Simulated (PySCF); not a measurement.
How long does ωB97X take for CH2BrCl?

CH2BrCl (SMILES [Br-].[CH2]Cl) has 5 atoms, and is taken here with a charge of −1 and with spin multiplicity 2. A run at the ωB97X-D3(BJ)/ma-def2-TZVP level (140 basis functions) needed 8.9 s in PySCF, on 1 thread of an Intel Xeon Platinum 8259CL (Cascade Lake).

Neighbour distances: C–Cl 1.73 Å, C–H 1.09 Å. No bond of normal length joins CH2Cl and Br, which come within 2.97 Å. Single points, run with PySCF 2.14.0 (with in-house routines). Settings: unrestricted; density fitting. Each run used 1 thread of an Intel Xeon Platinum 8259CL (Cascade Lake).

Method        Basis                         Energy (hartree)  Wall time
LDA           6-31G (53 functions)          −3067.82880       4.6 s
ωB97X-D3(BJ)  ma-def2-TZVP (140 functions)  −3073.66016       8.9 s

No ratio is drawn from the two times, since the runs differ in settings. The highest filled level lies above zero in at least one run, where the extra charge is then held only by the finite basis.

Each time is the wall time of a single run on a host shared with other jobs, which makes it rough. The results hold for the settings shown, and need not be converged.
